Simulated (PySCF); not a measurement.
How long does TPSSh take for HfH4O2F3?

HfH4O2F3 has 10 atoms, and is taken here with a charge of +1 and with spin multiplicity 1. A run at the TPSSh level (122 basis functions) needed 13 s in PySCF, on 2 threads of an Arm Neoverse V1, building on an earlier run. Every run below took under a minute.

Neighbour distances: Hf–F 1.89 to 1.91 Å, Hf–O 2.22 Å, O–H 0.97 Å. Single points with forces, computed with PySCF 2.14.0. Settings: Hf def2-SVP with ECP60, F def2-SVP, O def2-SVP, H def2-SVP (122 functions); density fitting; started from an earlier run. Hardware for each run: 2 threads of an Arm Neoverse V1.

Method  Energy (hartree)  HOMO–LUMO gap (eV)  Wall time
BLYP    −500.06412        7.10                8.5 s
TPSS    −500.16777        7.37                14 s
HF      −497.59144        18.94               3.8 s
TPSSh   −500.10709        8.50                13 s

No ratio to BLYP is drawn for TPSS or TPSSh, because of a start from an earlier run.

The TPSSh run was launched with:
    OMP_NUM_THREADS=2 python run.py

Each time is the wall time of a single run on a host shared with other jobs, which makes it rough. The results hold for the settings shown, and need not be converged.
